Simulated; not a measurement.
# Timings for ZrHF3: PBE and HSE06

The system is a crystal of composition ZrHF3. A run at the HSE06 level (5 atoms, 6×6×6 k mesh) needed 31 min, on 1 thread of an Intel Xeon at 2.5 GHz (Skylake/Cascade Lake).

Cell: 5 atoms, space group R3m, edges of 4.134 Å, angles of 99.7°, 13.44 Å³ per atom. Single points with forces, stress, bands on a path, DOS, populations and fields on a grid, computed with an electronic-structure code. Settings: plane waves to 420 eV with PAW; a 6×6×6 k mesh; no spin polarisation. Each one ran with 1 thread of an Intel Xeon at 2.5 GHz (Skylake/Cascade Lake).
- PBE (also Bader charges): 2.9 min; gap 3.09 eV, pressure 0.0 GPa, largest force 0.001 eV/Å
- HSE06: 31 min; gap 4.67 eV, pressure −2.9 GPa, largest force 0.168 eV/Å

No ratio is drawn from the two times, since the runs differ in settings. The gap is 1.58 eV wider with HSE06 than with PBE.

The HSE06 run was launched with `dft run input.yaml --threads 1 --pin off --max-ram 2560MiB --backend cpu --events-out ev --progress --plain --runs-dir out`.

Each time is the wall time of a single run on a shared host, where other jobs can slow it. The times of the program are those of a development build of December 2026. Gaps are read on the k mesh, which can miss the band edges. The results hold for the settings shown, and need not be converged.
